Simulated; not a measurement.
# C5H5FN2O: results and run times by method

C5H5FN2O (SMILES Cn1c(C=O)cnc1F) has 14 atoms, and is taken here as neutral and with spin multiplicity 1. A run at the CCSD(T)/def2-SVP level (151 basis functions) took 67 s, on 4 threads of an Arm Neoverse V1.

Neighbour distances include: C–F 1.32 Å, C–O 1.22 Å, C–N 1.31 to 1.46 Å, C–C 1.39 to 1.45 Å. Single points, run with an electronic-structure code. Hardware for each run: 4 threads of an Arm Neoverse V1.

| Method | Basis | Energy (hartree) | Correlation energy (hartree) | Wall time | Notes |
| --- | --- | --- | --- | --- | --- |
| MP2 | def2-TZVPP (349 functions) | −477.28238 | −1.66321 | 14 s | 9 frozen orbitals |
| CCSD(T) | def2-SVP (151 functions) | −476.49237 | −1.42459 | 67 s | 9 frozen orbitals |

No ratio is drawn from the two times, since the runs differ in settings.

Another geometry was used too. Neighbour distances include: C–F 1.32 Å, C–O 1.21 Å, C–N 1.30 to 1.44 Å, C–C 1.38 to 1.44 Å. Single point, computed with an electronic-structure code. Settings: def2-SVP (151 functions); no search from other starts. r²SCAN-D4 took 2.3 s on 4 threads of an Arm Neoverse V1. Result: energy −477.49200 hartree.

The CCSD(T)/def2-SVP run was launched with `dft run input.yaml --threads 4 --pin off --max-ram 7830MiB --events-out events.jsonl --progress --plain --runs-dir runs`.

Times are wall-clock times, each measured once on a host shared with other jobs, which makes it rough. The times of the program are those of a development build of December 2026. Unless noted, its times include a search for a lower state from other starts. Results belong to these settings; their convergence is not shown here.
